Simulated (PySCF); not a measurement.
# CH2F at 4 levels of theory: results, times and hardware

CH2F has 4 atoms, and is taken here with a charge of −1 and with spin multiplicity 3, which need not be its ground state. A run at the CCSD(T)/jun-cc-pV(T+d)Z level (106 basis functions) needed 4.7 min in PySCF, on 1 thread of an Arm Neoverse V1. Every run below took under five minutes.

Neighbour distances: C–F 1.33 Å, C–H 1.09 Å. Single points, computed with PySCF 2.14.0 (with in-house routines). Settings: unrestricted. Hardware for each run: 1 thread of an Arm Neoverse V1.
- HF (jun-cc-pV(T+d)Z, 106 functions; density fitting): 0.71 s; energy −138.38444 hartree
- ωB97X-D3(BJ) (ma-def2-TZVP, 82 functions; density fitting): 1.9 s; energy −139.11054 hartree
- MP2 (jun-cc-pV(T+d)Z, 106 functions; 2 frozen orbitals): 4.6 s; energy −138.79461 hartree, correlation energy −0.41015 hartree
- CCSD(T) (jun-cc-pV(T+d)Z, 106 functions; 2 frozen orbitals): 4.7 min; energy −138.82491 hartree, correlation energy −0.44045 hartree

On like hardware and at like settings, CCSD(T)/jun-cc-pV(T+d)Z took about 61 times as long as MP2/jun-cc-pV(T+d)Z. The highest filled level lies above zero in at least one run, where the extra charge is then held only by the finite basis. MP2/jun-cc-pV(T+d)Z gives 93 % of the correlation energy of CCSD(T)/jun-cc-pV(T+d)Z.

Times are wall-clock times, each measured once on a shared host, where other jobs can slow it. The results hold for the settings shown, and need not be converged.
